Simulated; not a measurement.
CH7O2Si2 at 8 levels of theory: results, times and hardware

CH7O2Si2 (SMILES CO[Si](O)[SiH3]) has 12 atoms, and is taken here as neutral and with spin multiplicity 2. A run at the CCSD(T)/def2-TZVPP level (275 basis functions) took 14 s, on one NVIDIA H100 GPU and 2 threads of an AMD EPYC 7R13 (Zen 3).

Neighbour distances include: Si–Si 2.36 Å, Si–O 1.64 to 1.66 Å, C–O 1.41 Å, Si–H 1.49 Å. Single points, run with an electronic-structure code. Settings: unrestricted. Each run used one NVIDIA H100 GPU and 2 threads of an AMD EPYC 7R13 (Zen 3).

Method     Basis                       Energy (hartree)  Correlation energy (hartree)  Dipole (D)  Wall time  Notes
PBE-D4     def2-TZVPP (275 functions)  −771.37162        –                             1.56        5.5 s      also forces
r²SCAN-D4  def2-TZVPP (275 functions)  −771.73428        –                             1.60        5.5 s      also forces
B3LYP-D4   def2-TZVPP (275 functions)  −771.94640        –                             1.58        3.3 s      also forces
PBE0-D4    def2-TZVPP (275 functions)  −771.43395        –                             –           5.5 s
ωB97M-V    def2-TZVPP (275 functions)  −771.76071        –                             1.61        4.9 s      also forces
B2PLYP     def2-TZVPP (275 functions)  −771.50355        –                             –           3.3 s      13 frozen orbitals
MP2        def2-QZVPP (521 functions)  −770.65425        −0.94244                      –           4.1 s      13 frozen orbitals
CCSD(T)    def2-TZVPP (275 functions)  −770.64121        −0.95753                      –           14 s       13 frozen orbitals

No ratio to PBE-D4/def2-TZVPP is drawn for the higher levels, because of different settings or searches for a lower state.

The CCSD(T)/def2-TZVPP run was launched with:
    dft run in.yaml --threads 2 --pin off --events-out ev --progress --plain --max-ram 22528MiB --backend cuda --devices 0, --max-vram 18GiB

Times are wall-clock times, each measured once on a shared host, where other jobs can slow it. Other jobs may have used the GPU too. The program was a development build of December 2026, and later builds may differ in speed. Unless noted, its times include a search for a lower state from other starts. The results hold for the settings shown, and need not be converged.
